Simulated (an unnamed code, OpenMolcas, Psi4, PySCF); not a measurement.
# Timings for MgO: PBE, CCSD(T) and more

MgO has 2 atoms, and is taken here with a charge of −1 and with spin multiplicity 2. A run at the CCSD(T)/aug-pcseg-3 level (136 basis functions) finished in 67 s in the unnamed code, on 1 thread of an Arm Neoverse V1.

Neighbour distances: Mg–O 1.73 Å. Single points, run with the unnamed code. Settings: unrestricted.

| Method | Basis | Energy (hartree) | Correlation energy (hartree) | Wall time | Hardware | Notes |
| --- | --- | --- | --- | --- | --- | --- |
| PBE | aug-cc-pVTZ (96 functions) | −275.12895 | – | 17 s | 1 thread, Arm Neoverse V2 |  |
| SVWN5 | aug-cc-pVTZ (96 functions) | −273.85734 | – | 8.4 s | 1 thread, Arm Neoverse V2 |  |
| r²SCAN | aug-cc-pVTZ (96 functions) | −275.25961 | – | 29 s | 1 thread, Arm Neoverse V2 |  |
| HF | aug-cc-pVTZ (96 functions) | −274.48253 | – | 9.6 s | 1 thread, Arm Neoverse V2 |  |
| B3LYP | aug-cc-pVTZ (96 functions) | −275.34453 | – | 14 s | 1 thread, Arm Neoverse V2 |  |
| HSE06 | aug-cc-pVTZ (96 functions) | −275.12023 | – | 16 s | 1 thread, Arm Neoverse V2 |  |
| PBE0 | aug-cc-pVTZ (96 functions) | −275.12903 | – | 14 s | 1 thread, Arm Neoverse V2 |  |
| B2PLYP | aug-cc-pVTZ (96 functions) | −275.16693 | – | 36 s | 1 thread, Arm Neoverse V2 | 2 frozen orbitals |
| MP2 | aug-cc-pVTZ (96 functions) | −274.73474 | −0.25221 | 11 s | 1 thread, Arm Neoverse V2 | 2 frozen orbitals |
| RPA@PBE | aug-cc-pVTZ (96 functions) | −274.95015 | −0.53102 | 26 s | 1 thread, Arm Neoverse V2 | 2 frozen orbitals |
| CCSD(T) | aug-cc-pVTZ (96 functions) | −274.76786 | −0.28532 | 47 s | 1 thread, Arm Neoverse V2 | 2 frozen orbitals |
| CCSD(T) | aug-pcseg-3 (136 functions) | −274.84044 | −0.35817 | 67 s | 1 thread, Arm Neoverse V1 | 2 frozen orbitals |
| CCSDT | STO-3G (14 functions) | −270.59132 | −0.08346 | 1.1 s | 1 thread, Intel Xeon Platinum 8488C (Sapphire Rapids) | 2 frozen orbitals |
| CCSDT(Q) | STO-3G (14 functions) | −270.59170 | −0.08384 | 2.8 s | 1 thread, Intel Xeon Platinum 8488C (Sapphire Rapids) | 2 frozen orbitals |
| CCSDTQ | STO-3G (14 functions) | −270.59111 | −0.08325 | 67 s | 1 thread, Intel Xeon Platinum 8488C (Sapphire Rapids) | 2 frozen orbitals |
| full CI | STO-3G (14 functions) | −270.59096 | – | 0.72 s | 1 thread, Intel Xeon Platinum 8488C (Sapphire Rapids) | 2 frozen orbitals |

No ratio to PBE/aug-cc-pVTZ is drawn for the higher levels, because of different hardware or settings or searches for a lower state. The highest filled level lies above zero in at least one run, where the extra charge is then held only by the finite basis. ⟨S²⟩ of the unrestricted determinant reaches 1.15, against 0.75 for a pure spin state. MP2/aug-cc-pVTZ gives 88 % of the correlation energy of CCSD(T)/aug-cc-pVTZ. The T1 diagnostic reaches 0.091, so coupled cluster is less dependable here than usual.

The geometry is the same as above. Single points, run with Psi4 1.11. Settings: aug-cc-pVTZ (96 functions); unrestricted. Hardware for each run: 1 thread of an Intel Xeon at 2.5 GHz (Skylake/Cascade Lake).

| Method | Energy (hartree) | Notes |
| --- | --- | --- |
| BLYP | −275.33253 |  |
| r²SCAN | −275.25962 |  |
| ωB97M-V | −275.28054 |  |
| DSD-PBEP86 | −274.94267 | 2 frozen orbitals; density fitting for correlation |

The highest filled level lies above zero in at least one run, where the extra charge is then held only by the finite basis.

The geometry is the same as above. Single points, run with PySCF 2.14.0. Settings: aug-cc-pVTZ (96 functions); unrestricted.

| Method | Energy (hartree) | Hardware | Notes |
| --- | --- | --- | --- |
| PBE | −275.12892 | 1 thread, Arm Neoverse V1 |  |
| r²SCAN | −275.25959 | 1 thread, Arm Neoverse V1 |  |
| B3LYP | −275.34450 | 1 thread, Intel Xeon Platinum 8259CL (Cascade Lake) |  |
| B2PLYP | −275.16692 | 1 thread, Intel Xeon Platinum 8259CL (Cascade Lake) | 2 frozen orbitals |

The highest filled level lies above zero in at least one run, where the extra charge is then held only by the finite basis.

The geometry is the same as above. Single points, computed with OpenMolcas 26.06. Settings: aug-cc-pVTZ (96 functions); unrestricted. Hardware for each run: 1 thread of an Arm Neoverse V2.

| Method | Energy (hartree) |
| --- | --- |
| PBE | −275.12895 |
| r²SCAN | −275.25961 |
| HF | −274.47003 |
| PBE0 | −275.12903 |

The highest filled level lies above zero in at least one run, where the extra charge is then held only by the finite basis.

The CCSD(T)/aug-pcseg-3 run was launched with `dft run input.yaml --threads 1 --pin off --max-ram 3480MiB --events-out events.jsonl --progress --plain --runs-dir runs`.

Each time is the wall time of a single run on a shared host, where other jobs can slow it. The times of the unnamed code are those of a development build of December 2026. Unless noted, its times include a search for a lower state from other starts. The results hold for the settings shown, and need not be converged.
